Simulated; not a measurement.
RhZn at 2 levels of theory: results, times and hardware

The system is a crystal of composition RhZn. A relaxation of cell and atoms at the r²SCAN level (2 atoms, 18×18×18 k mesh) finished in 35 s, on 1 thread of an Intel Xeon 6975P-C (Granite Rapids).

Starting cell: 2 atoms, space group Pm-3m, edges of 3.022 Å, angles of 90°, 13.79 Å³ per atom. Relaxations of cell and atoms, computed with an electronic-structure code. Settings: an 18×18×18 k mesh; no spin polarisation. Hardware for each run: 1 thread of an Intel Xeon 6975P-C (Granite Rapids).

Method  Basis        Relaxed volume (Å³/atom)  Gap (eV)  Wall time
PBE     PAW, 420 eV  13.76                     none      16 s
r²SCAN  PAW, 500 eV  13.30                     none      35 s

No cost ratio is given, since the runs differ in settings.

The r²SCAN run was launched with:
    dft run input.yaml --threads 1 --pin off --max-ram 2560MiB --backend cpu --events-out ev --progress --plain --runs-dir out

Each time is the wall time of a single run on a shared host, where other jobs can slow it. The program was a development build of December 2026, and later builds may differ in speed. Results belong to these settings; their convergence is not shown here.
